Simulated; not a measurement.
# Timings for C5H12OSi: r²SCAN, CCSD(T) and more

C5H12OSi (SMILES C=C[Si](C)(C)OC) has 19 atoms, and is taken here as neutral and with spin multiplicity 1. A run at the CCSD(T)/def2-SVP level (162 basis functions) finished in 3.2 min, on 2 threads of an AMD EPYC (Zen 3).

Neighbour distances include: Si–O 1.68 Å, Si–C 1.87 to 1.88 Å, C–O 1.41 Å, C–C 1.34 Å. Single points, computed with an electronic-structure code. Each one ran with 2 threads of an AMD EPYC (Zen 3).
- MP2 (def2-TZVPP, 396 functions; 11 frozen orbitals): 70 s; energy −561.50055 hartree, correlation energy −1.21408 hartree
- CCSD(T) (def2-SVP, 162 functions; 11 frozen orbitals): 3.2 min; energy −560.96390 hartree, correlation energy −1.09465 hartree

No ratio is drawn from the two times, since the runs differ in settings.

Another geometry was used too. Neighbour distances include: Si–O 1.64 Å, Si–C 1.88 to 1.91 Å, C–O 1.40 Å, C–C 1.32 Å. Single point, run with an electronic-structure code. Settings: def2-SVP (162 functions); no search from other starts. r²SCAN-D4 took 6.3 s on 2 threads of an AMD EPYC (Zen 3). Result: energy −562.01661 hartree, HOMO–LUMO gap 5.60 eV.

The CCSD(T)/def2-SVP run was launched with `dft run input.yaml --threads 2 --pin off --max-ram 5220MiB --events-out events.jsonl --progress --plain --runs-dir runs`.

Times are wall-clock times, each measured once on a shared host, where other jobs can slow it. The program was a development build of December 2026, and later builds may differ in speed. Unless noted, its times include a search for a lower state from other starts. Results belong to these settings; their convergence is not shown here.
